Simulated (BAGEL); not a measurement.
# The cost of calculations on GaNH3Br

GaNH3Br (SMILES [NH2][GaH][Br]) has 6 atoms, and is taken here as neutral and with spin multiplicity 1. A run at the B3LYP/cc-pVDZ level (83 basis functions) finished in 12 s in BAGEL, on 1 thread of an AMD EPYC 9B14 (Zen 4). Every run below took under a minute.

Neighbour distances: Ga–Br 2.29 Å, Ga–N 1.80 Å, Ga–H 1.55 Å, N–H 1.01 Å. Single points, run with BAGEL 1.2.2. Settings: cc-pVDZ (83 functions); density fitting with qzvpp-jkfit. Each one ran with 1 thread of an AMD EPYC 9B14 (Zen 4).

| Method | Energy (hartree) | HOMO–LUMO gap (eV) | Dipole (D) | Wall time |
| --- | --- | --- | --- | --- |
| HF | −4551.87982 | 12.94 | 2.71 | 2.7 s |
| B3LYP | −4555.65599 | 6.36 | 2.64 | 12 s |
| PBE0 | −4554.96361 | 6.87 | 2.68 | 11 s |

No ratio to HF is drawn for B3LYP or PBE0, because of a very short run.

The B3LYP run was launched with `BAGEL_NUM_THREADS=1 BAGEL calc.json > calc.out`.

Each time is the wall time of a single run on a host shared with other jobs, which makes it rough. Results belong to these settings; their convergence is not shown here.
